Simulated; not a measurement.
# How long does r²SCAN take for CoPb2TeO6?

The system is a crystal of composition CoPb2TeO6. A run at the r²SCAN level (10 atoms, 6×6×6 k mesh) finished in 6.1 s, on 8 threads of an Intel Xeon Platinum 8259CL (Cascade Lake). Every run below took under ten minutes.

Starting cell: 20 atoms, space group R-3, edges of 5.702, 5.759 and 8.105 Å, angles of 90°, 90.8° and 90°, 13.31 Å³ per atom. Relaxation of cell and atoms, computed with an electronic-structure code. Further output: populations. Settings: plane waves to 420 eV with PAW; a 4×4×4 k mesh; spin-polarised; started from an earlier run. PBE took 7.1 min on 4 threads of an Intel Xeon Platinum 8259CL (Cascade Lake). Result: relaxed volume 13.29 Å³/atom, gap 0.51 eV.

Another cell: 10 atoms, space group R-3, edges of 5.641 Å, angles of 60.6°, 12.87 Å³ per atom. Single point with forces and stress, run with an electronic-structure code. Settings: plane waves to 500 eV with PAW; a 6×6×6 k mesh; no spin polarisation. r²SCAN took 6.1 s on 8 threads of an Intel Xeon Platinum 8259CL (Cascade Lake). Result: no gap, pressure −2.5 GPa, largest force 1.042 eV/Å.

The forces show that the atoms are well away from equilibrium.

The r²SCAN run was launched with `dft run input.yaml --threads 8 --pin off --max-ram 22528MiB --backend cpu --events-out ev --progress --plain --runs-dir out`.

Each time is the wall time of a single run on a shared host, where other jobs can slow it. The times of the program are those of a development build of December 2026. Gaps are read on the k mesh, which can miss the band edges. The results hold for the settings shown, and need not be converged.
